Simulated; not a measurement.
# The cost of calculations on Hf3ZrTe8

The system is a crystal of composition Hf3ZrTe8. A run at the r²SCAN level (12 atoms, 6×6×6 k mesh) finished in 14 min, on 4 threads of an Intel Xeon at 2.5 GHz (Skylake/Cascade Lake).

Cell: 12 atoms, space group C2/m, edges of 8.189, 8.189 and 6.890 Å, angles of 90°, 90° and 58.1°, 32.70 Å³ per atom. Single points with forces, stress, bands on a path, DOS, populations and fields on a grid, computed with an electronic-structure code. Settings: a 6×6×6 k mesh; no spin polarisation. Hardware for each run: 4 threads of an Intel Xeon at 2.5 GHz (Skylake/Cascade Lake).

| Method | Basis | Gap (eV) | Pressure (GPa) | Largest force (eV/Å) | Wall time |
| --- | --- | --- | --- | --- | --- |
| PBE | PAW, 420 eV | none | 0.0 | 0.003 | 6.8 min |
| r²SCAN | PAW, 500 eV | none | −0.3 | 0.192 | 14 min |

No cost ratio is given, since the runs differ in settings.

The r²SCAN run was launched with `dft run input.yaml --threads 4 --pin off --max-ram 8192MiB --backend cpu --events-out ev --progress --plain --runs-dir out`.

Each time is the wall time of a single run on a host shared with other jobs, which makes it rough. The times of the program are those of a development build of December 2026. The results hold for the settings shown, and need not be converged.
